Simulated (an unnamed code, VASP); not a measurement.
LiTiCl5: results and run times by method

The system is a crystal of composition LiTiCl5. A relaxation of cell and atoms at the r²SCAN+rVV10 level (7 atoms, 6×6×6 k mesh) finished in 2.5 min in the unnamed code, on 4 threads of an Arm Neoverse V1.

Starting cell: 7 atoms, space group Immm, edges of 7.452 Å, angles of 149.1°, 104.1° and 84.2°, 28.78 Å³ per atom. Relaxation of cell and atoms, computed with the unnamed code. Further output: fields on a grid. Settings: plane waves to 500 eV with PAW; a 6×6×6 k mesh; no spin polarisation. r²SCAN+rVV10 took 2.5 min on 4 threads of an Arm Neoverse V1. Result: relaxed volume 26.50 Å³/atom, gap 1.07 eV.

The cell is the same as at the start above. Single point with forces and stress, run with VASP 6.6.1. Settings: plane waves to 750 eV with PAW (Cl, Li_sv, Ti_sv); a 6×6×6 k mesh; no spin polarisation; PBEsol. Result: gap 0.99 eV, pressure 0.0 GPa, largest force 0.008 eV/Å.

The r²SCAN+rVV10 run was launched with:
    dft run input.yaml --threads 4 --pin off --max-ram 4608MiB --backend cpu --events-out ev --progress --plain --runs-dir out

Each time is the wall time of a single run on a host shared with other jobs, which makes it rough. The times of the unnamed code are those of a development build of December 2026. Gaps are read on the k mesh, which can miss the band edges. The results hold for the settings shown, and need not be converged.
